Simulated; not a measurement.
# The cost of calculations on YZr7O16

The system is a supercell of composition YZr7O16. A run at the HSE06 level (24 atoms, 1×1×1 shifted k mesh) needed 31 s, on 8 threads of an Intel Xeon 6975P-C (Granite Rapids), building on an earlier run. Every run below took under a minute.

Cell: 24 atoms, edges of 7.358 Å, angles of 121°, 121° and 88.2°, 11.55 Å³ per atom. Single points with forces, run with an electronic-structure code. Settings: a 1×1×1 shifted k mesh; spin-polarised; total moment held. Each run used 8 threads of an Intel Xeon 6975P-C (Granite Rapids).
- PBE (plane waves to 550 eV with PAW (an earlier set)): 3.5 s; gap 0.05 eV, largest force 0.045 eV/Å, net moment 1.00 μB
- r²SCAN (plane waves to 500 eV with PAW (an earlier set)): 5.7 s; gap 0.08 eV, largest force 0.139 eV/Å, net moment 1.00 μB
- HSE06 (plane waves to 420 eV with PAW (an earlier set); started from an earlier run; also populations, field gradients and analysis of states): 31 s; gap 0.70 eV, largest force 0.471 eV/Å, net moment 1.00 μB

No ratio to PBE is drawn for r²SCAN or HSE06, since the runs differ in settings. At one k point in this cell, the results of HSE06 may be off.

The HSE06 run was launched with `dft run input.yaml --threads 8 --pin off --max-ram 18841MiB --backend cpu --events-out ev --progress --plain --runs-dir out`.

Each time is the wall time of a single run on a shared host, where other jobs can slow it. The times of the program are those of a development build of December 2026. With spin, its times can include a search for a lower state. Gaps lie between the cell's highest filled and lowest empty level on the k mesh. The 1×1×1 mesh is coarse, and a denser one would cost more. The results hold for the settings shown, and need not be converged.
